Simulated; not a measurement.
# Timings for BSiNH6: PBE, CCSD(T) and more

BSiNH6 has 9 atoms, and is taken here as neutral and with spin multiplicity 1. A run at the CCSD(T)/def2-TZVPP level (188 basis functions) took 38 s, on 2 threads of an Arm Neoverse V2. Every run below took under a minute.

Neighbour distances include: Si–N 1.99 Å, B–Si 1.92 Å, Si–H 1.50 Å, N–H 1.01 to 1.02 Å. Single points, run with an electronic-structure code. Settings: def2-TZVPP (188 functions). Each one ran with 2 threads of an Arm Neoverse V2.

| Method | Energy (hartree) | Correlation energy (hartree) | HOMO–LUMO gap (eV) | Wall time | Notes |
| --- | --- | --- | --- | --- | --- |
| PBE-D4 | −372.42029 | – | – | 1.7 s |  |
| r²SCAN-D4 | −372.60346 | – | – | 3.9 s |  |
| B3LYP-D4 | −372.72500 | – | – | 2.5 s |  |
| PBE0-D4 | −372.45913 | – | 3.98 | 2.4 s |  |
| ωB97M-V | −372.60843 | – | – | 8.5 s |  |
| CCSD(T) | −372.05407 | −0.52150 | – | 38 s | 7 frozen orbitals |

On like hardware and at like settings, r²SCAN-D4 took about 2.3 times as long as PBE-D4, ωB97M-V about 5.0 times and CCSD(T) about 22 times.

The CCSD(T) run was launched with `dft run in.yaml --threads 2 --pin off --events-out ev --progress --plain --max-ram 4352MiB`.

Each time is the wall time of a single run on a shared host, where other jobs can slow it. The times of the program are those of a development build of December 2026. Unless noted, its times include a search for a lower state from other starts. The results hold for the settings shown, and need not be converged.
